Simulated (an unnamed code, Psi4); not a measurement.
# TiBr4: results and run times by method

TiBr4 has 5 atoms, and is taken here with a charge of +1 and with spin multiplicity 2. A run at the CCSD(T)/def2-TZVPP level (256 basis functions) finished in 2.1 min in the unnamed code, on one NVIDIA H100 GPU and 2 threads of an AMD EPYC 7R13 (Zen 3).

Neighbour distances: Ti–Br 2.31 Å. Single points, run with the unnamed code. Settings: unrestricted.

| Method | Basis | Energy (hartree) | Correlation energy (hartree) | Wall time | Hardware | Notes |
| --- | --- | --- | --- | --- | --- | --- |
| PBE-D4 | def2-TZVPP (256 functions) | −11144.26195 | – | 71 s | 2 threads, AMD EPYC 7R13 (Zen 3) |  |
| r²SCAN-D4 | def2-TZVPP (256 functions) | −11145.92213 | – | 3.2 min | 2 threads, AMD EPYC 7R13 (Zen 3) |  |
| B3LYP-D4 | def2-TZVPP (256 functions) | −11146.12630 | – | 3.2 min | 2 threads, AMD EPYC 7R13 (Zen 3) |  |
| PBE0-D4 | def2-TZVPP (256 functions) | −11144.59392 | – | 3.0 min | 2 threads, AMD EPYC 7R13 (Zen 3) |  |
| B2PLYP | def2-TZVPP (256 functions) | −11144.29798 | – | 7.5 min | 2 threads, AMD EPYC 7R13 (Zen 3) | 41 frozen orbitals |
| MP2 | def2-QZVPP (449 functions) | −11140.94908 | −2.79909 | 1.7 min | 1 × NVIDIA H100 + 2 threads, AMD EPYC 7R13 (Zen 3) | 41 frozen orbitals |
| CCSD(T) | def2-TZVPP (256 functions) | −11139.54571 | −1.60885 | 2.1 min | 1 × NVIDIA H100 + 2 threads, AMD EPYC 7R13 (Zen 3) | 41 frozen orbitals |

No ratio to PBE-D4/def2-TZVPP is drawn for the higher levels, because of different hardware or settings or searches for a lower state. ⟨S²⟩ of the unrestricted determinant reaches 1.27, against 0.75 for a pure spin state.

Neighbour distances: Ti–Br 2.31 Å. Single points, computed with Psi4 1.11. Settings: def2-SVP (159 functions); unrestricted.

| Method | Energy (hartree) | Correlation energy (hartree) | Notes |
| --- | --- | --- | --- |
| r²SCAN | −11144.58800 | – | density fitting |
| HF | −11136.54620 | – | density fitting |
| ωB97M-V | −11143.96516 | – | density fitting |
| B2PLYP | −11142.83126 | – | 41 frozen orbitals; density fitting; density fitting for correlation |
| MP2 | −11137.73490 | −1.18870 | 41 frozen orbitals; fitted SCF |
| MP3 | −11137.70618 | −1.15998 | 41 frozen orbitals; density fitting; density fitting for correlation |

With matching settings and hardware, MP3 took about as long as B2PLYP. No ratio to B2PLYP is drawn for MP2, since the runs differ in settings. ⟨S²⟩ of the unrestricted determinant reaches 1.40, against 0.75 for a pure spin state.

The CCSD(T)/def2-TZVPP run was launched with `dft run in.yaml --threads 2 --pin off --events-out ev --progress --plain --max-ram 32768MiB --backend cuda --devices 0, --max-vram 18GiB`.

Each time is the wall time of a single run on a host shared with other jobs, which makes it rough. Other jobs may have used the GPU too. The unnamed code was a development build of December 2026, and later builds may differ in speed. Unless noted, its times include a search for a lower state from other starts. Results belong to these settings; their convergence is not shown here.
